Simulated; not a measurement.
# Na32GeF31: results and run times by method

The system is a supercell of composition Na32GeF31. A run at the HSE06 level (64 atoms, 1×1×1 shifted k mesh) finished in 46 s, on one NVIDIA H100 GPU and 4 threads of an AMD EPYC 7R13 (Zen 3). Every run below took under a minute.

Cell: 64 atoms, edges of 9.260 Å, angles of 90°, 12.41 Å³ per atom. Single point with forces, populations and analysis of states, run with an electronic-structure code. Settings: plane waves to 420 eV with PAW; a 1×1×1 shifted k mesh; spin-polarised; symmetry off; total moment held. HSE06 took 46 s on one NVIDIA H100 GPU and 4 threads of an AMD EPYC 7R13 (Zen 3). Result: gap 2.01 eV, largest force 0.045 eV/Å, net moment 1.00 μB.

Starting cell: 64 atoms, edges of 9.260 Å, angles of 90°, 12.41 Å³ per atom. Its atoms' positions may differ from those above. Relaxation of the atoms, computed with an electronic-structure code. Further output: populations. Settings: plane waves to 420 eV with PAW; a 1×1×1 shifted k mesh; spin-polarised; symmetry off. PBEsol took 6.4 s on one NVIDIA H100 GPU and 4 threads of an AMD EPYC 7R13 (Zen 3). Result: gap 1.72 eV, net moment 3.00 μB.

The HSE06 run was launched with `dft run in.yaml --threads 4 --pin off --max-ram 42750MiB --runs-dir r --events-out ev --progress --plain --backend cuda --devices 0, --max-vram 37GiB`.

Each time is the wall time of a single run on a host shared with other jobs, which makes it rough. Other jobs may have used the GPU too. The program was a development build of December 2026, and later builds may differ in speed. With spin, its times can include a search for a lower state. Gaps lie between the cell's highest filled and lowest empty level on the k mesh. Results belong to these settings; their convergence is not shown here.
